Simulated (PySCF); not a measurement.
# The cost of calculations on C5H6ClF2

C5H6ClF2 (SMILES FC=CC1CC1F.[Cl-]) has 14 atoms, and is taken here with a charge of −1 and with spin multiplicity 1. A run at the CAM-B3LYP-D3(BJ)/def2-SVPD level (221 basis functions) took 9.7 s in PySCF, on 1 thread of an Arm Neoverse V2. Every run below took under ten seconds.

Neighbour distances: C–F 1.36 to 1.37 Å, C–C 1.32 to 1.51 Å, C–H 1.08 to 1.09 Å. No bond of normal length joins C5H6F2 and Cl, which come within 2.36 Å. Single points, run with PySCF 2.14.0 (with in-house routines). Settings: density fitting. Hardware for each run: 1 thread of an Arm Neoverse V2.
- CAM-B3LYP-D3(BJ) (def2-SVPD, 221 functions): 9.7 s; energy −853.51619 hartree, HOMO–LUMO gap 7.46 eV
- ωB97X-D3(BJ) (ma-def2-SVP, 178 functions; continuum solvent, acetonitrile): 9.5 s; energy −853.85473 hartree, HOMO–LUMO gap 11.00 eV

No cost ratio is given, since the runs differ in settings.

Times are wall-clock times, each measured once on a host shared with other jobs, which makes it rough. The results hold for the settings shown, and need not be converged.
